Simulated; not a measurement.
The cost of calculations on B9As9

B9As9 has 18 atoms, and is taken here with a charge of −1 and with spin multiplicity 2. A run at the PBE0-D4/def2-TZVP level (711 basis functions) took 35 s, on one NVIDIA H100 GPU and 2 threads of an AMD EPYC 7R13 (Zen 3). Every run below took under a minute.

Neighbour distances: As–As 2.49 to 2.65 Å, B–As 1.87 to 2.37 Å, B–B 1.64 to 1.90 Å. Single points, run with an electronic-structure code. Settings: def2-TZVP (711 functions); unrestricted; no search from other starts; density fitting. Each one ran with one NVIDIA H100 GPU and 2 threads of an AMD EPYC 7R13 (Zen 3).

Method   Energy (hartree)  Wall time  Notes
PBE-D4   −20343.56020      27 s       started from an earlier run
HF       −20329.97563      35 s       started from an earlier run
PBE0-D4  −20344.13436      35 s

No ratio to PBE-D4 is drawn for PBE0-D4, since the runs differ in settings. ⟨S²⟩ of the unrestricted determinant reaches 0.95, against 0.75 for a pure spin state. A busy host probably lengthened the runs of PBE-D4, HF and PBE0-D4.

The PBE0-D4 run was launched with:
    dft run in.yaml --threads 2 --pin off --events-out ev --progress --plain --max-ram 32768MiB --backend cuda --devices 0, --max-vram 18GiB

Each time is the wall time of a single run on a shared host, where other jobs can slow it. Other jobs may have used the GPU too. The times of the program are those of a development build of December 2026. The results hold for the settings shown, and need not be converged.
